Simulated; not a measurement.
# How long does r²SCAN take for ZrRh3?

The system is a crystal of composition ZrRh3. A run at the r²SCAN level (8 atoms, 6×6×8 k mesh) finished in 18 s, on 1 thread of an Intel Xeon 6975P-C (Granite Rapids). Every run below took under five minutes.

Cell: 8 atoms, space group P6_3/mmc, edges of 5.653, 5.653 and 4.498 Å, angles of 90°, 90° and 120°, 15.56 Å³ per atom. Single points with forces and stress, run with an electronic-structure code. Settings: a 6×6×8 k mesh; no spin polarisation. Each run used 1 thread of an Intel Xeon 6975P-C (Granite Rapids).
- PBE (plane waves to 420 eV with PAW; also bands on a path, DOS, Bader charges, populations and fields on a grid): 74 s; no gap, pressure 0.0 GPa, largest force 0.007 eV/Å
- r²SCAN (plane waves to 500 eV with PAW): 18 s; no gap, pressure −4.2 GPa, largest force 0.077 eV/Å

No cost ratio is given, since the runs differ in settings.

The r²SCAN run was launched with `dft run input.yaml --threads 1 --pin off --max-ram 2560MiB --backend cpu --events-out ev --progress --plain --runs-dir out`.

Times are wall-clock times, each measured once on a host shared with other jobs, which makes it rough. The program was a development build of December 2026, and later builds may differ in speed. The results hold for the settings shown, and need not be converged.
